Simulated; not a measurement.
# Timings for BaSi11N16: r²SCAN and HSE06

The system is a supercell of composition BaSi11N16 with a charge of −2 per cell. A run at the HSE06 level (28 atoms, 1×1×1 shifted k mesh) finished in 6.0 s, on one NVIDIA H100 GPU and 4 threads of an AMD EPYC 7R13 (Zen 3). Every run below took under ten seconds.

Cell: 28 atoms, edges of 7.625, 7.625 and 5.821 Å, angles of 90°, 90° and 120°, 10.47 Å³ per atom. Single points with forces, populations and analysis of states, run with an electronic-structure code. Settings: a 1×1×1 shifted k mesh; no spin polarisation; symmetry off.

| Method | Basis | Gap (eV) | Largest force (eV/Å) | Wall time | Hardware |
| --- | --- | --- | --- | --- | --- |
| r²SCAN | PAW, 500 eV | 4.28 | 0.463 | 7.4 s | 4 threads, AMD EPYC 7R13 (Zen 3) |
| HSE06 | PAW, 420 eV | 5.18 | 0.391 | 6.0 s | 1 × NVIDIA H100 + 4 threads, AMD EPYC 7R13 (Zen 3) |

No ratio is drawn from the two times, since the runs differ in hardware and settings.

The HSE06 run was launched with `dft run in.yaml --threads 4 --pin off --max-ram 42750MiB --runs-dir r --events-out ev --progress --plain --backend cuda --devices 0, --max-vram 37GiB`.

Each time is the wall time of a single run on a shared host, where other jobs can slow it. Other jobs may have used the GPU too. The times of the program are those of a development build of December 2026. Gaps lie between the cell's highest filled and lowest empty level on the k mesh. The 1×1×1 mesh is coarse, and a denser one would cost more. The results hold for the settings shown, and need not be converged.
